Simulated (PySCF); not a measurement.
C7H9N: results and run times by method

C7H9N (SMILES C#CCN(C)CC#C) has 17 atoms, and is taken here as neutral and with spin multiplicity 1. An NMR calculation at the PBE0/def2-SVP level (157 basis functions) needed 27 s in PySCF, on 1 thread of an Arm Neoverse N1.

Neighbour distances: C–N 1.45 to 1.46 Å, C–C 1.20 to 1.46 Å, C–H 1.05 to 1.11 Å. NMR calculations, computed with PySCF 2.14.0 (with in-house routines). Settings: density fitting. Hardware for each run: 1 thread of an Arm Neoverse N1.

Method  Basis                     Mean C shielding (ppm)  Mean H shielding (ppm)  HOMO–LUMO gap (eV)  Wall time
KT3     pcSseg-1 (181 functions)  124.6                   28.94                   5.06                82 s
PBE0    def2-SVP (157 functions)  134.9                   29.29                   7.32                27 s

No ratio is drawn from the two times, since the runs differ in settings.

Each time is the wall time of a single run on a shared host, where other jobs can slow it. The results hold for the settings shown, and need not be converged.
